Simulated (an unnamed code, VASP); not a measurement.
# The cost of calculations on CdIBr

The system is a slab of composition CdIBr. A run at the HSE06 level (3 atoms, 6×6×1 k mesh) took 93 s in the unnamed code, on 4 threads of an AMD EPYC 9R45 (Zen 5).

Cell: 3 atoms, edges of 4.031, 4.031 and 30.790 Å, angles of 90°, 90° and 120°. Single points with forces, stress and bands on a path, computed with the unnamed code. Settings: no spin polarisation. Each run used 4 threads of an AMD EPYC 9R45 (Zen 5).

| Method | Basis | k mesh | Gap (eV) | Largest force (eV/Å) | Wall time | Notes |
| --- | --- | --- | --- | --- | --- | --- |
| PBE | PAW, 420 eV | 12×12×1 | 1.81 | 0.124 | 3.5 s |  |
| r²SCAN | PAW, 500 eV | 12×12×1 | 2.28 | 0.001 | 6.8 s |  |
| HSE06 | PAW, 420 eV | 6×6×1 | 2.74 | 0.061 | 93 s | also fields on a grid |
| PBE0 | PAW, 420 eV | 6×6×1 | 3.41 | 0.070 | 93 s |  |
| r²SCAN0 | PAW, 500 eV | 6×6×1 | 3.70 | 0.117 | 2.0 min | also fields on a grid |

No ratio to PBE is drawn for the higher levels, since the runs differ in settings.

The cell is the same as above. Single points with forces and stress, computed with VASP 6.6.1. Settings: no spin polarisation.

| Method | Basis | k mesh | Gap (eV) | Largest force (eV/Å) | Notes |
| --- | --- | --- | --- | --- | --- |
| PBE | PAW (Br, Cd, I), 400 eV | 12×12×1 | 1.81 | 0.152 |  |
| r²SCAN | PAW (Br, Cd, I), 440 eV | 6×6×1 | 2.26 | 0.030 | also fields on a grid |
| r²SCAN0 | PAW (Br, Cd, I), 440 eV | 6×6×1 | 3.70 | 0.101 | also fields on a grid |

The starting cell is the same as above. Relaxation of the atoms and part of the cell, run with the unnamed code. Settings: plane waves to 420 eV with PAW; a 6×6×1 k mesh; no spin polarisation. HSE06 took 3.9 min on 4 threads of an AMD EPYC 9R45 (Zen 5). Result: gap 2.75 eV.

Another structure of this composition, at the start: 3 atoms, edges of 4.070, 4.070 and 30.790 Å, angles of 90°, 90° and 120°. Relaxations of the atoms and part of the cell, run with the unnamed code. Settings: a 6×6×1 k mesh; no spin polarisation. Hardware for each run: 4 threads of an AMD EPYC 9R45 (Zen 5).

| Method | Basis | Gap (eV) | Wall time | Notes |
| --- | --- | --- | --- | --- |
| PBEsol | PAW, 420 eV | 1.79 | 5.8 s | also fields on a grid |
| r²SCAN | PAW, 500 eV | 2.28 | 12 s |  |

No ratio is drawn from the two times, since the runs differ in settings.

The HSE06 (single point) run was launched with `dft run input.yaml --threads 4 --pin off --max-ram 5529MiB --backend cpu --events-out ev --progress --plain --runs-dir out`.

Each time is the wall time of a single run on a shared host, where other jobs can slow it. The times of the unnamed code are those of a development build of December 2026. Gaps lie between the cell's highest filled and lowest empty level on the k mesh. Results belong to these settings; their convergence is not shown here.
